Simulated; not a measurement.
# Timings for BSiH7O2: PBE0 and B3LYP

BSiH7O2 has 11 atoms, and is taken here as neutral and with spin multiplicity 1. A geometry optimisation at the B3LYP/def2-SVP level (95 basis functions) took 28 s, on 2 threads of an AMD EPYC 9R45 (Zen 5). Every run below took under five minutes.

Neighbour distances at the start include: Si–O 1.68 Å, B–O 1.39 Å, Si–H 1.49 Å, O–H 0.97 to 0.98 Å. No bond of normal length joins BSiH5O and H2O, which come within 2.21 Å. Geometry optimisation, run with an electronic-structure code. Settings: 6-31G* (78 functions). PBE0-D4 took 83 s on 1 thread of an Arm Neoverse V1. Result: energy −468.70387 hartree, dipole 3.50 D.

Neighbour distances at the start include: Si–O 1.69 Å, B–O 1.39 Å, Si–H 1.49 Å, O–H 0.97 to 0.99 Å. No bond of normal length joins BSiH5O and H2O, which come within 2.21 Å. Geometry optimisation, run with an electronic-structure code. Settings: def2-SVP (95 functions). B3LYP took 28 s on 2 threads of an AMD EPYC 9R45 (Zen 5). Result: energy −468.85914 hartree, dipole 3.42 D.

The B3LYP/def2-SVP run was launched with `dft run input.yaml --threads 2 --pin off --max-ram 3072MiB --backend cpu --events-out ev --progress --plain --runs-dir out`.

Times are wall-clock times, each measured once on a host shared with other jobs, which makes it rough. The times of the program are those of a development build of December 2026. Unless noted, its times include a search for a lower state from other starts. The results hold for the settings shown, and need not be converged.
